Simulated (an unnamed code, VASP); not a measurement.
# The cost of calculations on Cs2PdAs2

The system is a crystal of composition Cs2PdAs2. A relaxation of cell and atoms at the r²SCAN+rVV10 level (10 atoms, 4×4×4 k mesh) needed 2.4 min in the unnamed code, on 4 threads of an Arm Neoverse V1.

Starting cell: 10 atoms, space group Cmcm, edges of 8.260, 8.260 and 6.285 Å, angles of 90°, 90° and 130.2°, 32.76 Å³ per atom. Relaxation of cell and atoms, run with the unnamed code. Settings: plane waves to 500 eV with PAW; a 4×4×4 k mesh; no spin polarisation. r²SCAN+rVV10 took 2.4 min on 4 threads of an Arm Neoverse V1. Result: relaxed volume 33.14 Å³/atom, gap 1.01 eV.

Another cell: 10 atoms, space group Cmcm, edges of 8.464, 8.464 and 6.457 Å, angles of 90°, 90° and 129.9°, 35.50 Å³ per atom. Single point with forces and stress, run with VASP 6.6.1. Settings: plane waves to 520 eV with PAW (As, Cs_sv, Pd); a 4×4×4 k mesh; no spin polarisation; PBE. Result: gap 0.95 eV, pressure 0.1 GPa, largest force 0.050 eV/Å.

The r²SCAN+rVV10 run was launched with `dft run input.yaml --threads 4 --pin off --max-ram 4608MiB --backend cpu --events-out ev --progress --plain --runs-dir out`.

Times are wall-clock times, each measured once on a shared host, where other jobs can slow it. The unnamed code was a development build of December 2026, and later builds may differ in speed. Gaps are read on the k mesh, which can miss the band edges. The results hold for the settings shown, and need not be converged.
